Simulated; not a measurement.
# How long does full CI take for Be2?

Be2 has 2 atoms, and is taken here as neutral and with spin multiplicity 1. A run at the full CI/aug-cc-pVDZ level (46 basis functions) finished in 2.1 s, on 1 thread of an Arm Neoverse V1. Every run below took under a minute.

Neighbour distances: Be–Be 2.17 Å. Single points, computed with an electronic-structure code. Hardware for each run: 1 thread of an Arm Neoverse V1.

| Method | Basis | Energy (hartree) | Correlation energy (hartree) | Wall time | Notes |
| --- | --- | --- | --- | --- | --- |
| PBE | aug-cc-pVDZ (46 functions) | −29.26901 | – | 4.3 s | unrestricted |
| B97M-V | aug-cc-pVDZ (46 functions) | −29.37642 | – | 12 s | unrestricted |
| r²SCAN | aug-cc-pVDZ (46 functions) | −29.31307 | – | 8.5 s | unrestricted; also forces |
| HF | aug-cc-pVDZ (46 functions) | −29.15601 | – | 0.36 s | unrestricted |
| B3LYP | aug-cc-pVDZ (46 functions) | −29.34797 | – | 3.1 s | unrestricted |
| PBE0 | aug-cc-pVDZ (46 functions) | −29.28182 | – | 3.6 s | unrestricted; also forces |
| ωB97X-V | aug-cc-pVDZ (46 functions) | −29.32401 | – | 9.0 s | unrestricted |
| B2PLYP | aug-cc-pVDZ (46 functions) | −29.29402 | – | 3.6 s | 2 frozen orbitals; unrestricted |
| MP2 | x2c-TZVPPall (38 functions) | −29.19693 | −0.03564 | 0.43 s | 2 frozen orbitals; unrestricted; also forces |
| RPA@PBE | aug-cc-pVDZ (46 functions) | −29.28447 | −0.14803 | 12 s | 2 frozen orbitals; unrestricted |
| CCSD(T) | aug-cc-pVDZ (46 functions) | −29.22892 | −0.10705 | 1.2 s | 2 frozen orbitals; also forces |
| CCSDT(Q) | aug-cc-pVDZ (46 functions) | −29.23025 | −0.10838 | 2.8 s | 2 frozen orbitals |
| full CI | aug-cc-pVDZ (46 functions) | −29.23040 | – | 2.1 s | 2 frozen orbitals; no search from other starts |

No ratio to PBE/aug-cc-pVDZ is drawn for the higher levels, because of different settings or searches for a lower state. ⟨S²⟩ of the unrestricted determinant reaches 0.90, against 0.00 for a pure spin state. CCSDT(Q)/aug-cc-pVDZ lies 1.33 millihartree below CCSD(T)/aug-cc-pVDZ.

Another geometry was used too. Neighbour distances: Be–Be 2.15 Å. Single points, run with an electronic-structure code. Each run used 1 thread of an Arm Neoverse V2.

| Method | Basis | Energy (hartree) | Wall time | Notes |
| --- | --- | --- | --- | --- |
| PBE | cc-pVQZ (110 functions) | −29.27161 | 7.0 s | unrestricted |
| MRCISD+Q(4,2) | def2-SVPD (24 functions) | −29.19575 | 0.15 s | frozen core |

No ratio is drawn from the two times, since the runs differ in settings. ⟨S²⟩ of the unrestricted determinant reaches 0.44, against 0.00 for a pure spin state.

The full CI/aug-cc-pVDZ run was launched with `dft run in.yaml --threads 1 --pin off --events-out ev --progress --plain --max-ram 2393MiB`.

Times are wall-clock times, each measured once on a host shared with other jobs, which makes it rough. The program was a development build of December 2026, and later builds may differ in speed. Unless noted, its times include a search for a lower state from other starts. Results belong to these settings; their convergence is not shown here.
